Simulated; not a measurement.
# What PBE and PBE0 cost for Al7Sb6H22

Al7Sb6H22 has 35 atoms, and is taken here with a charge of −1 and with spin multiplicity 3, which need not be its ground state. A run at the PBE0-D4/def2-TZVP level (691 basis functions) took 32 s, on one NVIDIA H100 GPU and 2 threads of an AMD EPYC 7R13 (Zen 3).

Neighbour distances: Al–Sb 2.70 to 2.72 Å, Sb–H 1.72 to 1.73 Å, Al–H 1.60 to 1.61 Å. Single points, run with an electronic-structure code. Settings: def2-TZVP (691 functions); unrestricted; no search from other starts; density fitting; core potential. Each run used one NVIDIA H100 GPU and 2 threads of an AMD EPYC 7R13 (Zen 3).
- PBE-D4 (started from an earlier run): 20 s; energy −3150.98261 hartree
- PBE0-D4: 32 s; energy −3151.22688 hartree

No ratio is drawn from the two times, since the runs differ in settings.

The PBE0-D4 run was launched with `dft run in.yaml --threads 2 --pin off --events-out ev --progress --plain --max-ram 22528MiB --backend cuda --devices 0, --max-vram 18GiB`.

Times are wall-clock times, each measured once on a host shared with other jobs, which makes it rough. Other jobs may have used the GPU too. The program was a development build of December 2026, and later builds may differ in speed. Results belong to these settings; their convergence is not shown here.
